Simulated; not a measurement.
# C2H3S: results and run times by method

C2H3S has 6 atoms, and is taken here with a charge of −1 and with spin multiplicity 1. A run at the CCSD(T)/def2-TZVPPD level (176 basis functions) needed 30 s, on 2 threads of an Arm Neoverse V2. Every run below took under a minute.

Neighbour distances: C–S 1.57 to 2.02 Å, C–H 1.09 to 1.10 Å. Single points, run with an electronic-structure code. Settings: def2-TZVPPD (176 functions). Hardware for each run: 2 threads of an Arm Neoverse V2.

| Method | Energy (hartree) | Correlation energy (hartree) | HOMO–LUMO gap (eV) | Wall time | Notes |
| --- | --- | --- | --- | --- | --- |
| PBE-D4 | −475.87034 | – | – | 1.8 s |  |
| r²SCAN-D4 | −476.06060 | – | – | 3.5 s |  |
| B3LYP-D4 | −476.16834 | – | – | 2.4 s |  |
| PBE0-D4 | −475.89797 | – | 3.08 | 2.3 s |  |
| ωB97M-V | −476.07160 | – | – | 7.5 s |  |
| CCSD(T) | −475.48923 | −0.58758 | – | 30 s | 7 frozen orbitals |

At the same numerical settings on the same kind of machine, r²SCAN-D4 took about 1.9 times as long as PBE-D4, ωB97M-V about 4.2 times and CCSD(T) about 17 times. The highest filled level lies above zero in at least one run, where the extra charge is then held only by the finite basis.

The CCSD(T) run was launched with `dft run in.yaml --threads 2 --pin off --events-out ev --progress --plain --max-ram 4352MiB`.

Times are wall-clock times, each measured once on a host shared with other jobs, which makes it rough. The program was a development build of December 2026, and later builds may differ in speed. Unless noted, its times include a search for a lower state from other starts. The results hold for the settings shown, and need not be converged.
